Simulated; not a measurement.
What PBE and CCSD(T) cost for C6H12Si

C6H12Si has 19 atoms, and is taken here as neutral and with spin multiplicity 1. A run at the CCSD(T)/def2-SVP level (162 basis functions) finished in 68 s, on 4 threads of an AMD EPYC 7R43 (Zen 3), building on an earlier run. Every run below took under five minutes.

Neighbour distances: Si–C 1.89 to 1.90 Å, C–C 1.35 Å, C–H 1.10 to 1.11 Å. Single points, run with an electronic-structure code. Settings: no search from other starts; started from an earlier run. Each run used 4 threads of an AMD EPYC 7R43 (Zen 3).

Method      Basis                      Energy (hartree)  Correlation energy (hartree)  HOMO–LUMO gap (eV)  Dipole (D)  Wall time  Notes
PBE-D4      def2-TZVP (295 functions)  −524.96092        –                             4.92                0.11        6.5 s      also forces
r²SCAN-D4   def2-TZVP (295 functions)  −525.25795        –                             5.32                –           8.0 s
HF          def2-TZVP (295 functions)  −523.20449        –                             13.04               –           4.8 s
LC-ωPBE     def2-TZVP (295 functions)  −525.17540        –                             12.01               –           5.5 s
PBE0-D4     def2-TZVP (295 functions)  −525.02367        –                             7.02                –           9.0 s
r²SCANh-D4  def2-TZVP (295 functions)  −525.24697        –                             6.10                –           10 s
MP2         def2-TZVP (295 functions)  −524.30013        −1.09563                      –                   –           13 s       11 frozen orbitals
CCSD(T)     def2-SVP (162 functions)   −523.89321        −1.04557                      –                   –           68 s       11 frozen orbitals

No ratio to PBE-D4/def2-TZVP is drawn for the higher levels, since the runs differ in settings.

The CCSD(T)/def2-SVP run was launched with:
    dft run in.yaml --threads 4 --pin off --events-out ev --progress --plain --max-ram 4787MiB

Each time is the wall time of a single run on a shared host, where other jobs can slow it. The times of the program are those of a development build of December 2026. Results belong to these settings; their convergence is not shown here.
